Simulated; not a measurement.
# How long does HSE06 take for Si17S31?

The system is a slab of composition Si17S31. A run at the HSE06 level (48 atoms, 1×1×1 k mesh) finished in 88 s, on one NVIDIA H100 GPU and 2 threads of an AMD EPYC 7R13 (Zen 3). Every run below took under five minutes.

Cell: 48 atoms, edges of 13.057, 13.057 and 18.000 Å, angles of 90°, 90° and 120°. Single point with forces, populations and analysis of states, computed with an electronic-structure code. Settings: plane waves to 420 eV with PAW; a 1×1×1 k mesh; no spin polarisation. HSE06 took 88 s on one NVIDIA H100 GPU and 2 threads of an AMD EPYC 7R13 (Zen 3). Result: gap 1.38 eV, largest force 0.348 eV/Å.

Starting cell: 48 atoms, edges of 13.057, 13.057 and 18.000 Å, angles of 90°, 90° and 120°. Its atoms' positions may differ from those above. Relaxation of the atoms, run with an electronic-structure code. Further output: populations. Settings: plane waves to 420 eV with PAW; a 1×1×1 k mesh; no spin polarisation. PBEsol took 2.2 min on one NVIDIA H100 GPU and 2 threads of an AMD EPYC 7R13 (Zen 3). Result: gap 0.78 eV.

The HSE06 run was launched with `dft run in.yaml --threads 2 --pin off --max-ram 30400MiB --runs-dir r --events-out ev --progress --plain --backend cuda --devices 0, --max-vram 18GiB`.

Each time is the wall time of a single run on a host shared with other jobs, which makes it rough. Other jobs may have used the GPU too. The times of the program are those of a development build of December 2026. Gaps lie between the cell's highest filled and lowest empty level on the k mesh. Results belong to these settings; their convergence is not shown here.
